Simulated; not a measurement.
# CH7BeGaS at 3 levels of theory: results, times and hardware

CH7BeGaS has 11 atoms, and is taken here as neutral and with spin multiplicity 1. A run at the CCSD(T)/def2-SVP level (108 basis functions) finished in 7.5 s, on 2 threads of an Intel Xeon 6975P-C (Granite Rapids). Every run below took under ten seconds.

Neighbour distances include: Ga–S 2.44 Å, Ga–C 1.97 Å, Be–Ga 2.51 Å, Be–S 2.12 Å. Single points, run with an electronic-structure code. Each run used 2 threads of an Intel Xeon 6975P-C (Granite Rapids).
- PBE0 (def2-TZVPD, 222 functions; also forces): 7.8 s; energy −2379.70304 hartree, HOMO–LUMO gap 6.90 eV, dipole 1.97 D
- MP2 (def2-TZVPP, 238 functions; 15 frozen orbitals): 4.8 s; energy −2378.12004 hartree, correlation energy −0.69393 hartree
- CCSD(T) (def2-SVP, 108 functions; 15 frozen orbitals): 7.5 s; energy −2377.59033 hartree, correlation energy −0.61357 hartree

No ratio to PBE0/def2-TZVPD is drawn for MP2/def2-TZVPP or CCSD(T)/def2-SVP, since the runs differ in settings.

The CCSD(T)/def2-SVP run was launched with `dft run input.yaml --threads 2 --pin off --max-ram 4350MiB --events-out events.jsonl --progress --plain --runs-dir runs`.

Times are wall-clock times, each measured once on a host shared with other jobs, which makes it rough. The times of the program are those of a development build of December 2026. Unless noted, its times include a search for a lower state from other starts. The results hold for the settings shown, and need not be converged.
